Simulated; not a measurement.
# Si20H29: results and run times by method

Si20H29 has 49 atoms, and is taken here with a charge of +1 and with spin multiplicity 1. A run at the HSE06-D4/def2-SVP level (505 basis functions) took 6.0 s, on one NVIDIA H100 GPU and 2 threads of an AMD EPYC 7R13 (Zen 3), building on an earlier run.

Neighbour distances: Si–Si 2.34 to 2.36 Å, Si–H 1.50 to 1.51 Å. Single points, run with an electronic-structure code. Settings: def2-SVP (505 functions); no search from other starts; density fitting. Each run used one NVIDIA H100 GPU and 2 threads of an AMD EPYC 7R13 (Zen 3).
- PBE-D4 (started from an earlier run): 4.0 s; energy −5802.48362 hartree, HOMO–LUMO gap 0.71 eV
- HSE06-D4 (started from an earlier run): 6.0 s; energy −5802.93519 hartree, HOMO–LUMO gap 1.37 eV
- PBE0-D4: 4.6 s; energy −5803.07026 hartree, HOMO–LUMO gap 2.08 eV

No ratio to PBE-D4 is drawn for HSE06-D4 or PBE0-D4, because of different settings or a start from an earlier run.

The HSE06-D4 run was launched with `dft run in.yaml --threads 2 --pin off --events-out ev --progress --plain --max-ram 22528MiB --backend cuda --devices 0, --max-vram 18GiB`.

Each time is the wall time of a single run on a host shared with other jobs, which makes it rough. Other jobs may have used the GPU too. The times of the program are those of a development build of December 2026. The results hold for the settings shown, and need not be converged.
